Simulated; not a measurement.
Timings for C7H10CuNO: PBE, B2PLYP and more

C7H10CuNO has 20 atoms, and is taken here with a charge of +1 and with spin multiplicity 2. A run at the B2PLYP/def2-TZVP level (384 basis functions) took 59 s, on 4 threads of an Arm Neoverse V1, building on an earlier run. Every run below took under five minutes.

Neighbour distances include: Cu–O 1.94 Å, Cu–N 1.92 Å, Cu–C 1.96 Å, C–O 1.28 Å. Single points, run with an electronic-structure code. Settings: def2-TZVP (384 functions); unrestricted; no search from other starts. Hardware for each run: 4 threads of an Arm Neoverse V1.

Method   Energy (hartree)  Wall time  Notes
PBE-D4   −2042.42625       19 s       started from an earlier run
PBE0-D4  −2042.42730       64 s
B2PLYP   −2042.49404       59 s       18 frozen orbitals; started from an earlier run

No ratio to PBE-D4 is drawn for PBE0-D4 or B2PLYP, because of different settings or a start from an earlier run.

The B2PLYP run was launched with:
    dft run in.yaml --threads 4 --pin off --events-out ev --progress --plain --max-ram 6963MiB

Each time is the wall time of a single run on a shared host, where other jobs can slow it. The program was a development build of December 2026, and later builds may differ in speed. The results hold for the settings shown, and need not be converged.
